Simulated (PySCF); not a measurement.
# C6H12O2: results and run times by method

C6H12O2 (SMILES CC(C)OC1COC1) has 20 atoms, and is taken here as neutral and with spin multiplicity 1. An NMR calculation at the CAM-B3LYP/pcSseg-1 level (196 basis functions) finished in 34 s in PySCF, on 1 thread of an Intel Xeon 6975P-C (Granite Rapids).

Neighbour distances: C–O 1.39 to 1.43 Å, C–C 1.53 to 1.54 Å, C–H 1.09 to 1.10 Å. NMR calculations, run with PySCF 2.14.0 (with in-house routines). Settings: density fitting. Each run used 1 thread of an Intel Xeon 6975P-C (Granite Rapids).

| Method | Basis | Mean C shielding (ppm) | Mean H shielding (ppm) | HOMO–LUMO gap (eV) | Wall time | Notes |
| --- | --- | --- | --- | --- | --- | --- |
| OLYP | 6-31G* (136 functions) | 136.5 | 29.63 | 6.61 | 19 s |  |
| CAM-B3LYP | pcSseg-1 (196 functions) | 125.1 | 28.82 | 11.00 | 34 s | continuum solvent, dichloromethane; also field gradients |

No ratio is drawn from the two times, since the runs differ in settings.

Times are wall-clock times, each measured once on a host shared with other jobs, which makes it rough. Results belong to these settings; their convergence is not shown here.
